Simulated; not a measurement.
# The cost of calculations on Sn31O64

The system is a supercell of composition Sn31O64 with a charge of −1 per cell. A run at the r²SCAN level (95 atoms, 1×1×1 k mesh) took 12 s, on one NVIDIA H100 GPU and 4 threads of an AMD EPYC 7R13 (Zen 3). Every run below took under a minute.

Cell: 95 atoms, edges of 11.626, 11.626 and 13.654 Å, angles of 54°, 54° and 71.9°, 12.71 Å³ per atom. Single points with forces, run with an electronic-structure code. Settings: a 1×1×1 k mesh; spin-polarised; total moment held. Each one ran with one NVIDIA H100 GPU and 4 threads of an AMD EPYC 7R13 (Zen 3).

| Method | Basis | Gap (eV) | Largest force (eV/Å) | Net moment (μB) | Wall time | Notes |
| --- | --- | --- | --- | --- | --- | --- |
| PBE | PAW (an earlier set), 420 eV | 0.13 | 0.012 | 1.00 | 11 s | started from an earlier run |
| r²SCAN | PAW (an earlier set), 500 eV | 0.14 | 0.676 | 1.00 | 12 s |  |

No cost ratio is given, since the runs differ in settings.

Times are wall-clock times, each measured once on a host shared with other jobs, which makes it rough. Other jobs may have used the GPU too. The times of the program are those of a development build of December 2026. With spin, its times can include a search for a lower state. Gaps lie between the cell's highest filled and lowest empty level on the k mesh. Results belong to these settings; their convergence is not shown here.
